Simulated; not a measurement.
# Timings for Al12P11F3: PBE, PBE0 and more

Al12P11F3 has 26 atoms, and is taken here with a charge of −1 and with spin multiplicity 2. A run at the PBE0-D4/def2-SVP level (456 basis functions) took 15 s, on one NVIDIA H100 GPU and 2 threads of an AMD EPYC 7R13 (Zen 3). Every run below took under a minute.

Neighbour distances: Al–P 2.18 to 2.84 Å, Al–Al 2.73 to 3.01 Å, Al–F 1.67 to 1.95 Å. Single points, computed with an electronic-structure code. Settings: def2-SVP (456 functions); unrestricted; no search from other starts; density fitting. Hardware for each run: one NVIDIA H100 GPU and 2 threads of an AMD EPYC 7R13 (Zen 3).

| Method | Energy (hartree) | Wall time | Notes |
| --- | --- | --- | --- |
| PBE-D4 | −6958.86897 | 12 s | started from an earlier run |
| B97M-V | −6960.65089 | 23 s | started from an earlier run |
| PBE0-D4 | −6959.44471 | 15 s |  |

No ratio to PBE-D4 is drawn for B97M-V or PBE0-D4, because of different settings or a start from an earlier run.

The PBE0-D4 run was launched with `dft run in.yaml --threads 2 --pin off --events-out ev --progress --plain --max-ram 32768MiB --backend cuda --devices 0, --max-vram 18GiB`.

Times are wall-clock times, each measured once on a shared host, where other jobs can slow it. Other jobs may have used the GPU too. The program was a development build of December 2026, and later builds may differ in speed. The results hold for the settings shown, and need not be converged.
